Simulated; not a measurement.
# K2AgSb: results and run times by method

The system is a crystal of composition K2AgSb. A relaxation of the atoms at the r²SCAN level (8 atoms, 4×4×4 k mesh) took 3.4 min, on 2 threads of an Intel Xeon Platinum 8488C (Sapphire Rapids), building on an earlier run.

Starting cell: 8 atoms, space group C222_1, edges of 6.750, 6.750 and 6.359 Å, angles of 90°, 90° and 76.9°, 35.27 Å³ per atom. Relaxation of the atoms, computed with an electronic-structure code. Further output: DOS, Bader charges, populations and fields on a grid. Settings: plane waves to 500 eV with PAW; a 4×4×4 k mesh; no spin polarisation; started from an earlier run. r²SCAN took 3.4 min on 2 threads of an Intel Xeon Platinum 8488C (Sapphire Rapids). Result: gap 1.42 eV.

Starting cell: 8 atoms, space group C222_1, edges of 6.666, 6.666 and 6.280 Å, angles of 90°, 90° and 103.1°, 33.97 Å³ per atom. Relaxation of cell and atoms, computed with an electronic-structure code. Settings: plane waves to 420 eV with PAW; a 4×4×6 k mesh; no spin polarisation. PBE took 7.3 min on 1 thread of an Intel Xeon at 2.5 GHz (Skylake/Cascade Lake). Result: relaxed volume 35.18 Å³/atom, gap 1.18 eV.

The r²SCAN run was launched with `dft run input.yaml --threads 2 --pin off --max-ram 3584MiB --backend cpu --events-out ev --progress --plain --runs-dir out`.

Times are wall-clock times, each measured once on a shared host, where other jobs can slow it. The program was a development build of December 2026, and later builds may differ in speed. Gaps are read on the k mesh, which can miss the band edges. The results hold for the settings shown, and need not be converged.
